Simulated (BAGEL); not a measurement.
# C3H4ClO: results and run times by method

C3H4ClO (SMILES CC(Cl)=C[O-]) has 9 atoms, and is taken here with a charge of −1 and with spin multiplicity 1. A run at the B3LYP/6-31G* level (82 basis functions) needed 12 s in BAGEL, on 1 thread of an Arm Neoverse V2.

Neighbour distances: C–Cl 1.77 Å, C–O 1.26 Å, C–C 1.36 to 1.49 Å, C–H 1.09 to 1.12 Å. Single points, computed with BAGEL 1.2.2. Settings: 6-31G* (82 functions); density fitting with qzvpp-jkfit. Each one ran with 1 thread of an Arm Neoverse V2.
- HF: 1.9 s; energy −650.24235 hartree, HOMO–LUMO gap 13.05 eV
- B3LYP: 12 s; energy −652.13600 hartree, HOMO–LUMO gap 5.60 eV
- PBE0: 12 s; energy −651.75239 hartree, HOMO–LUMO gap 6.06 eV

No ratio to HF is drawn for B3LYP or PBE0, because of a very short run. The highest filled level lies above zero in at least one run, where the extra charge is then held only by the finite basis.

The B3LYP run was launched with `BAGEL_NUM_THREADS=1 BAGEL job.json > job.out`.

Each time is the wall time of a single run on a shared host, where other jobs can slow it. The results hold for the settings shown, and need not be converged.
